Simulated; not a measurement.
# Timings for C4H3F4N: r²SCAN, CCSD(T) and more

C4H3F4N (SMILES CC(F)(C#N)C(F)(F)F) has 12 atoms, and is taken here as neutral and with spin multiplicity 1. A run at the CCSD(T)/def2-SVP level (141 basis functions) needed 35 s, on 4 threads of an Arm Neoverse V2. Every run below took under a minute.

Neighbour distances: C–F 1.34 to 1.39 Å, C–N 1.17 Å, C–C 1.48 to 1.56 Å, C–H 1.11 Å. Single points, computed with an electronic-structure code. Hardware for each run: 4 threads of an Arm Neoverse V2.
- MP2 (def2-TZVPP, 321 functions; 9 frozen orbitals): 7.5 s; energy −607.48351 hartree, correlation energy −1.82017 hartree
- CCSD(T) (def2-SVP, 141 functions; 9 frozen orbitals): 35 s; energy −606.42162 hartree, correlation energy −1.49441 hartree

No ratio is drawn from the two times, since the runs differ in settings.

Another geometry was used too. Neighbour distances: C–F 1.33 to 1.38 Å, C–N 1.14 Å, C–C 1.46 to 1.55 Å, C–H 1.09 Å. Single point, computed with an electronic-structure code. Settings: def2-SVP (141 functions); no search from other starts. r²SCAN-D4 took 1.7 s on 4 threads of an Arm Neoverse V2. Result: energy −607.58789 hartree.

The CCSD(T)/def2-SVP run was launched with `dft run input.yaml --threads 4 --pin off --max-ram 7830MiB --events-out events.jsonl --progress --plain --runs-dir runs`.

Each time is the wall time of a single run on a shared host, where other jobs can slow it. The times of the program are those of a development build of December 2026. Unless noted, its times include a search for a lower state from other starts. The results hold for the settings shown, and need not be converged.
